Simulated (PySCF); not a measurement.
# What BLYP and PBE0 cost for C3H6Br

C3H6Br (SMILES C[CH]CBr) has 10 atoms, and is taken here as neutral and with spin multiplicity 2. A run at the PBE0-D3(BJ)/def2-TZVP level (177 basis functions) finished in 13 s in PySCF, on 1 thread of an Arm Neoverse V1. Every run below took under a minute.

Neighbour distances: C–Br 2.04 Å, C–C 1.45 to 1.48 Å, C–H 1.10 to 1.11 Å. Single points, run with PySCF 2.14.0 (with in-house routines). Settings: def2-TZVP (177 functions); unrestricted; density fitting. Each run used 1 thread of an Arm Neoverse V1.

| Method | Energy (hartree) | Dipole (D) | Wall time |
| --- | --- | --- | --- |
| BLYP-D3(BJ) | −2692.05339 | 2.37 | 18 s |
| OPBE | −2692.77336 | 2.39 | 18 s |
| PBE0-D3(BJ) | −2691.64078 | 2.42 | 13 s |

At the same numerical settings on the same kind of machine, PBE0-D3(BJ) took about 0.73 times as long as BLYP-D3(BJ). A ratio under one can come from fewer iterations or a quieter host.

Times are wall-clock times, each measured once on a host shared with other jobs, which makes it rough. The results hold for the settings shown, and need not be converged.
